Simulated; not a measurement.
The cost of calculations on GeH4F

GeH4F has 6 atoms, and is taken here as neutral and with spin multiplicity 2. A run at the CCSDT(Q)/cc-pVDZ level (61 basis functions) took 4.9 s, on one NVIDIA H100 GPU and 2 threads of an AMD EPYC 7R13 (Zen 3).

Neighbour distances: Ge–H 1.53 Å, F–H 1.08 Å. No bond of normal length joins GeH3 and HF, which come within 1.99 Å. The geometry need not be a minimum. Single points, run with an electronic-structure code. Settings: cc-pVDZ (61 functions).

Method          Energy (hartree)  Correlation energy (hartree)  Wall time  Hardware                                            Notes
PBE             −2178.71839       –                             1.3 s      1 thread, AMD EPYC 7R13 (Zen 3)                     unrestricted
r²SCAN          −2179.08523       –                             3.5 s      1 thread, AMD EPYC 7R13 (Zen 3)                     unrestricted
HF              −2177.02193       –                             0.95 s     1 thread, AMD EPYC 7R13 (Zen 3)                     unrestricted
HSE06           −2178.77384       –                             2.4 s      1 thread, AMD EPYC 7R13 (Zen 3)                     unrestricted
PBE0            −2178.77761       –                             2.2 s      1 thread, AMD EPYC 7R13 (Zen 3)                     unrestricted
ωB97M-V         −2178.97365       –                             7.0 s      1 thread, AMD EPYC 7R13 (Zen 3)                     unrestricted
B2PLYP          −2178.63585       –                             2.2 s      1 thread, AMD EPYC 7R13 (Zen 3)                     15 frozen orbitals; unrestricted
RPA@PBE         −2177.50657       −0.51709                      3.0 s      1 thread, AMD EPYC 7R13 (Zen 3)                     15 frozen orbitals; unrestricted
SC-NEVPT2(3,3)  −2177.32586       –                             3.4 s      1 thread, AMD EPYC 7R13 (Zen 3)                     frozen core; restricted open-shell
CCSD(T)         −2177.35983       −0.33790                      2.5 s      1 thread, AMD EPYC 7R13 (Zen 3)                     15 frozen orbitals; unrestricted
CCSDT(Q)        −2177.36121       −0.33927                      4.9 s      1 × NVIDIA H100 + 2 threads, AMD EPYC 7R13 (Zen 3)  15 frozen orbitals; unrestricted

No ratio to PBE is drawn for the higher levels, because of different hardware or settings or searches for a lower state. CCSDT(Q) lies 1.38 millihartree below CCSD(T).

The CCSDT(Q) run was launched with:
    dft run in.yaml --threads 2 --pin off --events-out ev --progress --plain --max-ram 16896MiB --backend cuda --devices 0, --max-vram 18GiB

Times are wall-clock times, each measured once on a host shared with other jobs, which makes it rough. Other jobs may have used the GPU too. The program was a development build of December 2026, and later builds may differ in speed. Unless noted, its times include a search for a lower state from other starts. Results belong to these settings; their convergence is not shown here.
